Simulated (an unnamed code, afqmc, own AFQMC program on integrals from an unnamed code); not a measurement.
The cost of calculations on AlH2O

AlH2O has 4 atoms, and is taken here as neutral and with spin multiplicity 6, which need not be its ground state. A run at the CCSDT(Q)/cc-pVTZ level (92 basis functions) finished in 13 s in the unnamed code, on one NVIDIA H100 GPU and 2 threads of an AMD EPYC 7R13 (Zen 3).

Neighbour distances: Al–O 1.75 Å, Al–H 1.78 Å. Single points, run with the unnamed code.

Method    Basis                       Energy (hartree)  Correlation energy (hartree)  Wall time  Hardware                                            Notes
PBE       cc-pVTZ (92 functions)      −318.30061        –                             1.7 s      1 × NVIDIA H100 + 2 threads, AMD EPYC 7R13 (Zen 3)  unrestricted
r²SCAN    cc-pVTZ (92 functions)      −318.46961        –                             2.9 s      1 × NVIDIA H100 + 2 threads, AMD EPYC 7R13 (Zen 3)  unrestricted
HF        cc-pVTZ (92 functions)      −317.68149        –                             3.0 s      1 thread, AMD EPYC 7R13 (Zen 3)                     unrestricted
B3LYP     cc-pVTZ (92 functions)      −318.53508        –                             2.8 s      1 × NVIDIA H100 + 2 threads, AMD EPYC 7R13 (Zen 3)  unrestricted
PBE0      cc-pVTZ (92 functions)      −318.32401        –                             3.2 s      1 × NVIDIA H100 + 2 threads, AMD EPYC 7R13 (Zen 3)  unrestricted
ωB97M-V   cc-pVTZ (92 functions)      −318.44924        –                             3.2 s      1 × NVIDIA H100 + 2 threads, AMD EPYC 7R13 (Zen 3)  unrestricted
B2PLYP    cc-pVTZ (92 functions)      −318.34126        –                             1.9 s      1 × NVIDIA H100 + 2 threads, AMD EPYC 7R13 (Zen 3)  6 frozen orbitals; unrestricted
MP2       cc-pVDZ (42 functions)      −317.82111        −0.19446                      0.79 s     1 thread, Arm Neoverse V2                           no frozen orbitals; restricted open-shell
RPA@PBE   cc-pVTZ (92 functions)      −318.11515        −0.46692                      6.5 s      1 × NVIDIA H100 + 2 threads, AMD EPYC 7R13 (Zen 3)  6 frozen orbitals; unrestricted
CCSD(T)   cc-pVTZ (92 functions)      −317.94497        −0.26348                      4.0 s      1 × NVIDIA H100 + 2 threads, AMD EPYC 7R13 (Zen 3)  6 frozen orbitals; unrestricted
CCSD(T)   def2-QZVPP (187 functions)  −317.97700        −0.28213                      11 s       1 × NVIDIA H100 + 1 thread, AMD EPYC 7R13 (Zen 3)   6 frozen orbitals; unrestricted
CCSDT(Q)  cc-pVTZ (92 functions)      −317.94678        −0.26528                      13 s       1 × NVIDIA H100 + 2 threads, AMD EPYC 7R13 (Zen 3)  6 frozen orbitals; unrestricted
CCSDTQ    6-31G (26 functions)        −317.69869        −0.12165                      54 s       1 × NVIDIA H100 + 2 threads, AMD EPYC 7R13 (Zen 3)  6 frozen orbitals; unrestricted
full CI   6-31G (26 functions)        −317.69865        –                             33 s       1 × NVIDIA H100 + 2 threads, AMD EPYC 7R13 (Zen 3)  6 frozen orbitals; restricted open-shell

No ratio to PBE/cc-pVTZ is drawn for the higher levels, because of different hardware or settings or searches for a lower state. CCSDT(Q)/cc-pVTZ lies 1.81 millihartree below CCSD(T)/cc-pVTZ.

The geometry is the same as above. Single points, run with afqmc (an in-house AFQMC program). Settings: cc-pVDZ (42 functions); unrestricted; 11 correlated electrons; integrals made beforehand.

Method      Energy (hartree)  Hardware                                            Notes
AFQMC/CISD  −317.84436        1 thread, Arm Neoverse V2                           phaseless, with the CISD trial state; statistical error 0.38 millihartree
AFQMC/CISD  −317.84392        1 × NVIDIA H100 + 2 threads, AMD EPYC 7R13 (Zen 3)  phaseless, with the CISD trial state; statistical error 0.13 millihartree

The CCSDT(Q)/cc-pVTZ run was launched with:
    dft run in.yaml --threads 2 --pin off --events-out ev --progress --plain --max-ram 15360MiB --backend cuda --devices 0, --max-vram 18GiB

Each time is the wall time of a single run on a shared host, where other jobs can slow it. Other jobs may have used the GPU too. The times of the unnamed code are those of a development build of December 2026. Unless noted, its times include a search for a lower state from other starts. Results belong to these settings; their convergence is not shown here.
